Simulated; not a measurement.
# C2H5Al2 at 3 levels of theory: results, times and hardware

C2H5Al2 has 9 atoms, and is taken here as neutral and with spin multiplicity 2. A run at the CCSD(T)/def2-SVP level (89 basis functions) took 9.0 s, on 2 threads of an Arm Neoverse V2. Every run below took under a minute.

Neighbour distances include: Al–Al 2.43 Å, Al–C 1.98 to 2.01 Å, C–C 1.33 Å, Al–H 1.58 to 1.84 Å. Single points, run with an electronic-structure code. Settings: unrestricted. Each run used 2 threads of an Arm Neoverse V2.
- PBE0 (def2-TZVPD, 205 functions; also forces): 9.9 s; energy −563.70875 hartree, dipole 0.21 D
- MP2 (def2-TZVPP, 216 functions; 12 frozen orbitals): 9.6 s; energy −562.90760 hartree, correlation energy −0.46672 hartree
- CCSD(T) (def2-SVP, 89 functions; 12 frozen orbitals): 9.0 s; energy −562.63581 hartree, correlation energy −0.45090 hartree

No ratio to PBE0/def2-TZVPD is drawn for MP2/def2-TZVPP or CCSD(T)/def2-SVP, since the runs differ in settings.

The CCSD(T)/def2-SVP run was launched with `dft run input.yaml --threads 2 --pin off --max-ram 4350MiB --events-out events.jsonl --progress --plain --runs-dir runs`.

Each time is the wall time of a single run on a host shared with other jobs, which makes it rough. The program was a development build of December 2026, and later builds may differ in speed. Unless noted, its times include a search for a lower state from other starts. Results belong to these settings; their convergence is not shown here.
